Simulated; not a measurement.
# Ge2NH4Cl at 2 levels of theory: results, times and hardware

Ge2NH4Cl (SMILES [Cl][Ge-]=[NH+][GeH3]) has 8 atoms, and is taken here as neutral and with spin multiplicity 3, which need not be its ground state. A run at the PBE0/def2-TZVPD level (227 basis functions) finished in 29 s, on 2 threads of an Arm Neoverse V2.

Neighbour distances: Ge–Cl 2.25 Å, Ge–N 1.84 to 1.88 Å, Ge–H 1.55 Å, N–H 1.03 Å. Single point, computed with an electronic-structure code. Settings: def2-TZVPD (227 functions); unrestricted. PBE0 took 29 s on 2 threads of an Arm Neoverse V2. Result: energy −4670.61225 hartree.

Another geometry was used too. Neighbour distances: Ge–Cl 2.16 Å, Ge–N 1.83 to 1.84 Å, Ge–H 1.49 to 1.50 Å, N–H 1.01 Å. Single point, run with an electronic-structure code. Settings: def2-SVP (116 functions); unrestricted; no search from other starts. r²SCAN-D4 took 5.7 s on 2 threads of an Arm Neoverse V2. Result: energy −4670.53259 hartree.

The PBE0/def2-TZVPD run was launched with `dft run input.yaml --threads 2 --pin off --max-ram 4350MiB --events-out events.jsonl --progress --plain --runs-dir runs`.

Each time is the wall time of a single run on a shared host, where other jobs can slow it. The times of the program are those of a development build of December 2026. Unless noted, its times include a search for a lower state from other starts. The results hold for the settings shown, and need not be converged.
